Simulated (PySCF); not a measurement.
# What WP04 and B3LYP cost for C8H6S2

C8H6S2 (SMILES Sc1ccc2sccc2c1) has 16 atoms, and is taken here as neutral and with spin multiplicity 1. A run at the B3LYP/def2-SVP level (178 basis functions) finished in 13 s in PySCF, on 1 thread of an Arm Neoverse V1.

Neighbour distances: C–S 1.73 to 1.77 Å, C–C 1.35 to 1.43 Å, S–H 1.33 Å, C–H 1.07 to 1.08 Å. NMR calculation, run with PySCF 2.14.0 (with in-house routines). Settings: 6-31G* (160 functions); density fitting. WP04 took 25 s on 1 thread of an Arm Neoverse V1. Result: mean C shielding 64.8 ppm, mean H shielding 26.46 ppm, HOMO–LUMO gap 4.44 eV.

The geometry is the same as above. Single point, run with PySCF 2.14.0 (with in-house routines). Settings: def2-SVP (178 functions); density fitting. B3LYP took 13 s on 1 thread of an Arm Neoverse V1. Result: energy −1104.40387 hartree, HOMO–LUMO gap 4.81 eV, dipole 1.34 D.

Each time is the wall time of a single run on a host shared with other jobs, which makes it rough. Results belong to these settings; their convergence is not shown here.
